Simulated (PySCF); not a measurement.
# C3H5NSi2 at 2 levels of theory: results, times and hardware

C3H5NSi2 (SMILES C#C[SiH]([SiH3])C#N) has 11 atoms, and is taken here as neutral and with spin multiplicity 1. An NMR calculation at the PBE0/pcSseg-1 level (141 basis functions) needed 91 s in PySCF, on 1 thread of an Intel Xeon at 2.5 GHz. Every run below took under five minutes.

Neighbour distances include: Si–Si 2.32 Å, Si–C 1.85 to 1.87 Å, C–N 1.15 Å, C–C 1.20 Å. NMR calculations, run with PySCF 2.14.0 (with in-house routines). Settings: density fitting.

| Method | Basis | Mean C shielding (ppm) | Mean H shielding (ppm) | HOMO–LUMO gap (eV) | Wall time | Hardware | Notes |
| --- | --- | --- | --- | --- | --- | --- | --- |
| revPBE | MINI (43 functions) | 153.6 | 27.79 | 5.89 | 9.4 s | 1 thread, Intel Xeon Platinum 8488C (Sapphire Rapids) | also fields on a grid |
| PBE0 | pcSseg-1 (141 functions) | 83.0 | 28.09 | 7.62 | 91 s | 1 thread, Intel Xeon at 2.5 GHz | also field gradients |

No cost ratio is given, since the runs differ in hardware and settings. A busy host probably lengthened the run of PBE0/pcSseg-1.

Each time is the wall time of a single run on a host shared with other jobs, which makes it rough. Results belong to these settings; their convergence is not shown here.
